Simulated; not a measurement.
# What r²SCAN and CCSD(T) cost for GeNHO

GeNHO (SMILES [NH+]1=[Ge][O]1) has 4 atoms, and is taken here with a charge of +1 and with spin multiplicity 2. A run at the CCSD(T)/def2-TZVP level (116 basis functions) needed 66 s, on 1 thread of an Intel Xeon at 2.5 GHz (Skylake/Cascade Lake). Every run below took under five minutes.

Neighbour distances: Ge–O 1.98 Å, Ge–N 1.89 Å, N–O 1.33 Å, N–H 1.03 Å. Single points, run with an electronic-structure code. Settings: unrestricted. Each run used 1 thread of an Intel Xeon at 2.5 GHz (Skylake/Cascade Lake).

| Method | Basis | Energy (hartree) | Correlation energy (hartree) | Wall time | Notes |
| --- | --- | --- | --- | --- | --- |
| PBE0 | def2-TZVPD (140 functions) | −2206.86825 | – | 30 s | also forces |
| CCSD(T) | def2-TZVP (116 functions) | −2205.63130 | −0.65633 | 66 s | 11 frozen orbitals |

No cost ratio is given, since the runs differ in settings.

Another geometry was used too. Neighbour distances: Ge–O 1.79 Å, Ge–N 2.34 Å, N–O 1.32 Å, N–H 1.07 Å. Single point, run with an electronic-structure code. Settings: def2-SVP (65 functions); unrestricted; no search from other starts. r²SCAN-D4 took 6.0 s on 1 thread of an Intel Xeon at 2.5 GHz (Skylake/Cascade Lake). Result: energy −2206.72108 hartree.

The CCSD(T)/def2-TZVP run was launched with `dft run input.yaml --threads 1 --pin off --max-ram 2610MiB --events-out events.jsonl --progress --plain --runs-dir runs`.

Each time is the wall time of a single run on a host shared with other jobs, which makes it rough. The program was a development build of December 2026, and later builds may differ in speed. Unless noted, its times include a search for a lower state from other starts. Results belong to these settings; their convergence is not shown here.
